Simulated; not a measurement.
# How long does CCSD(T) take for CHNaSi?

CHNaSi has 4 atoms, and is taken here as neutral and with spin multiplicity 1. A run at the CCSD(T)/def2-TZVPP level (119 basis functions) finished in 14 s, on 2 threads of an Arm Neoverse N1. Every run below took under a minute.

Neighbour distances: Na–Si 3.14 Å, Si–C 1.68 Å, Na–C 2.24 Å, Si–H 1.50 Å. Single points, run with an electronic-structure code. Settings: def2-TZVPP (119 functions). Hardware for each run: 2 threads of an Arm Neoverse N1.

| Method | Energy (hartree) | Correlation energy (hartree) | HOMO–LUMO gap (eV) | Wall time | Notes |
| --- | --- | --- | --- | --- | --- |
| PBE-D4 | −490.05373 | – | – | 1.6 s |  |
| r²SCAN-D4 | −490.28057 | – | – | 4.1 s |  |
| B3LYP-D4 | −490.39922 | – | – | 2.5 s |  |
| PBE0-D4 | −490.08433 | – | 3.89 | 2.0 s |  |
| ωB97M-V | −490.30560 | – | – | 9.5 s |  |
| CCSD(T) | −489.58424 | −0.50036 | – | 14 s | 7 frozen orbitals |

On like hardware and at like settings, r²SCAN-D4 took about 2.5 times as long as PBE-D4, ωB97M-V about 5.9 times and CCSD(T) about 8.4 times.

The CCSD(T) run was launched with `dft run in.yaml --threads 2 --pin off --events-out ev --progress --plain --max-ram 4352MiB`.

Each time is the wall time of a single run on a shared host, where other jobs can slow it. The times of the program are those of a development build of December 2026. Unless noted, its times include a search for a lower state from other starts. The results hold for the settings shown, and need not be converged.
